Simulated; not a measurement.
# What PBE and CCSD(T) cost for H2SeS2

H2SeS2 has 5 atoms, and is taken here as neutral and with spin multiplicity 1. A run at the CCSD(T)/def2-TZVPP level (160 basis functions) took 34 s, on 2 threads of an Arm Neoverse V2. Every run below took under a minute.

Neighbour distances: Se–S 2.10 Å, S–S 2.14 Å, S–H 1.34 to 1.36 Å. Single points, run with an electronic-structure code. Settings: def2-TZVPP (160 functions). Hardware for each run: 2 threads of an Arm Neoverse V2.

| Method | Energy (hartree) | Correlation energy (hartree) | HOMO–LUMO gap (eV) | Wall time | Notes |
| --- | --- | --- | --- | --- | --- |
| PBE-D4 | −3198.45620 | – | – | 1.4 s |  |
| r²SCAN-D4 | −3199.08229 | – | – | 3.3 s |  |
| B3LYP-D4 | −3199.22384 | – | – | 2.2 s |  |
| PBE0-D4 | −3198.58749 | – | 3.95 | 2.4 s |  |
| ωB97M-V | −3198.95728 | – | – | 8.0 s |  |
| CCSD(T) | −3196.75475 | −0.69787 | – | 34 s | 19 frozen orbitals |

With matching settings and hardware, r²SCAN-D4 took about 2.3 times as long as PBE-D4, ωB97M-V about 5.5 times and CCSD(T) about 23 times.

The CCSD(T) run was launched with `dft run in.yaml --threads 2 --pin off --events-out ev --progress --plain --max-ram 4352MiB`.

Each time is the wall time of a single run on a host shared with other jobs, which makes it rough. The program was a development build of December 2026, and later builds may differ in speed. Unless noted, its times include a search for a lower state from other starts. Results belong to these settings; their convergence is not shown here.
